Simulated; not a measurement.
# CH4FSi: results and run times by method

CH4FSi has 7 atoms, and is taken here with a charge of +1 and with spin multiplicity 1. A run at the CCSD(T)/def2-TZVPP level (160 basis functions) took 8.5 s, on 2 threads of an Intel Xeon 6975P-C (Granite Rapids). Every run below took under ten seconds.

Neighbour distances include: Si–C 1.72 Å, C–F 1.60 Å, Si–H 1.47 Å, F–H 0.95 Å. Single points, run with an electronic-structure code. Settings: def2-TZVPP (160 functions). Each run used 2 threads of an Intel Xeon 6975P-C (Granite Rapids).

| Method | Energy (hartree) | Correlation energy (hartree) | HOMO–LUMO gap (eV) | Wall time | Notes |
| --- | --- | --- | --- | --- | --- |
| PBE-D4 | −429.18072 | – | – | 0.70 s |  |
| r²SCAN-D4 | −429.38228 | – | – | 1.2 s |  |
| B3LYP-D4 | −429.50905 | – | – | 0.95 s |  |
| PBE0-D4 | −429.20880 | – | 5.62 | 0.90 s |  |
| ωB97M-V | −429.40714 | – | – | 2.6 s |  |
| CCSD(T) | −428.79410 | −0.57272 | – | 8.5 s | 7 frozen orbitals |

On like hardware and at like settings, ωB97M-V took about 2.1 times as long as r²SCAN-D4, and CCSD(T) about 7.1 times. No ratio to r²SCAN-D4 is drawn for B3LYP-D4 or PBE0-D4, because of a very short run.

The CCSD(T) run was launched with `dft run in.yaml --threads 2 --pin off --events-out ev --progress --plain --max-ram 4352MiB`.

Times are wall-clock times, each measured once on a shared host, where other jobs can slow it. The times of the program are those of a development build of December 2026. Unless noted, its times include a search for a lower state from other starts. Results belong to these settings; their convergence is not shown here.
